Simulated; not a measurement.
# What r²SCAN and CCSD(T) cost for CH6ClF3Si3

CH6ClF3Si3 (SMILES FC(F)(F)[SiH]([SiH3])[SiH2]Cl) has 14 atoms, and is taken here as neutral and with spin multiplicity 1. A run at the CCSD(T)/def2-SVP level (158 basis functions) needed 3.6 min, on 2 threads of an AMD EPYC (Zen 3).

Neighbour distances include: Si–Cl 2.10 Å, Si–Si 2.35 Å, Si–C 1.95 Å, C–F 1.36 Å. Single points, computed with an electronic-structure code. Each run used 2 threads of an AMD EPYC (Zen 3).
- MP2 (def2-TZVPP, 376 functions; 24 frozen orbitals): 76 s; energy −1667.67317 hartree, correlation energy −1.45697 hartree
- CCSD(T) (def2-SVP, 158 functions; 24 frozen orbitals): 3.6 min; energy −1666.53832 hartree, correlation energy −1.21009 hartree

No ratio is drawn from the two times, since the runs differ in settings.

Another geometry was used too. Neighbour distances include: Si–Cl 2.03 Å, Si–Si 2.33 to 2.34 Å, Si–C 1.95 Å, C–F 1.35 Å. Single point, computed with an electronic-structure code. Settings: def2-SVP (158 functions); no search from other starts. r²SCAN-D4 took 9.6 s on 2 threads of an AMD EPYC (Zen 3). Result: energy −1669.03204 hartree, HOMO–LUMO gap 5.58 eV.

The CCSD(T)/def2-SVP run was launched with `dft run input.yaml --threads 2 --pin off --max-ram 5220MiB --events-out events.jsonl --progress --plain --runs-dir runs`.

Each time is the wall time of a single run on a host shared with other jobs, which makes it rough. The program was a development build of December 2026, and later builds may differ in speed. Unless noted, its times include a search for a lower state from other starts. The results hold for the settings shown, and need not be converged.
